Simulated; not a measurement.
# Timings for CH4FGeNSi: r²SCAN, CCSD(T) and more

CH4FGeNSi (SMILES N#[C][GeH]([F])[SiH3]) has 9 atoms, and is taken here as neutral and with spin multiplicity 1. A run at the CCSD(T)/def2-SVP level (112 basis functions) took 15 s, on 2 threads of an Arm Neoverse V1. Every run below took under a minute.

Neighbour distances include: Ge–Si 2.38 Å, Ge–F 1.74 Å, Ge–C 1.93 Å, C–N 1.16 Å. Single points, run with an electronic-structure code. Each run used 2 threads of an Arm Neoverse V1.
- MP2 (def2-TZVPP, 239 functions; 17 frozen orbitals): 6.9 s; energy −2559.47127 hartree, correlation energy −0.96052 hartree
- CCSD(T) (def2-SVP, 112 functions; 17 frozen orbitals): 15 s; energy −2558.74340 hartree, correlation energy −0.84237 hartree

No cost ratio is given, since the runs differ in settings.

Another geometry was used too. Neighbour distances include: Ge–Si 2.37 Å, Ge–F 1.77 Å, Ge–C 1.94 Å, C–N 1.15 Å. Single point, run with an electronic-structure code. Settings: def2-SVP (112 functions); no search from other starts. r²SCAN-D4 took 2.2 s on 2 threads of an Arm Neoverse V1. Result: energy −2560.97713 hartree, HOMO–LUMO gap 5.98 eV.

The CCSD(T)/def2-SVP run was launched with `dft run input.yaml --threads 2 --pin off --max-ram 5220MiB --events-out events.jsonl --progress --plain --runs-dir runs`.

Each time is the wall time of a single run on a shared host, where other jobs can slow it. The times of the program are those of a development build of December 2026. Unless noted, its times include a search for a lower state from other starts. Results belong to these settings; their convergence is not shown here.
